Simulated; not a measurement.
# MgNi5Se6 at 2 levels of theory: results, times and hardware

The system is a crystal of composition MgNi5Se6. A run at the r²SCAN level (12 atoms, 10×10×4 k mesh) took 2.4 min, on 4 threads of an Intel Xeon 6975P-C (Granite Rapids). Every run below took under five minutes.

Cell: 12 atoms, space group P-4m2, edges of 3.870, 3.870 and 16.174 Å, angles of 90°, 20.19 Å³ per atom. Single points with forces and stress, computed with an electronic-structure code. Settings: no spin polarisation. Each one ran with 4 threads of an Intel Xeon 6975P-C (Granite Rapids).

| Method | Basis | k mesh | Gap (eV) | Pressure (GPa) | Largest force (eV/Å) | Wall time | Notes |
| --- | --- | --- | --- | --- | --- | --- | --- |
| PBE | PAW, 420 eV | 6×6×2 | none | 0.1 | 0.050 | 7.7 s |  |
| r²SCAN | PAW, 500 eV | 10×10×4 | none | −2.3 | 0.038 | 2.4 min | also bands on a path, DOS, populations and fields on a grid |

No cost ratio is given, since the runs differ in settings.

The r²SCAN run was launched with `dft run input.yaml --threads 4 --pin off --max-ram 8192MiB --backend cpu --events-out ev --progress --plain --runs-dir out`.

Each time is the wall time of a single run on a host shared with other jobs, which makes it rough. The times of the program are those of a development build of December 2026. Results belong to these settings; their convergence is not shown here.
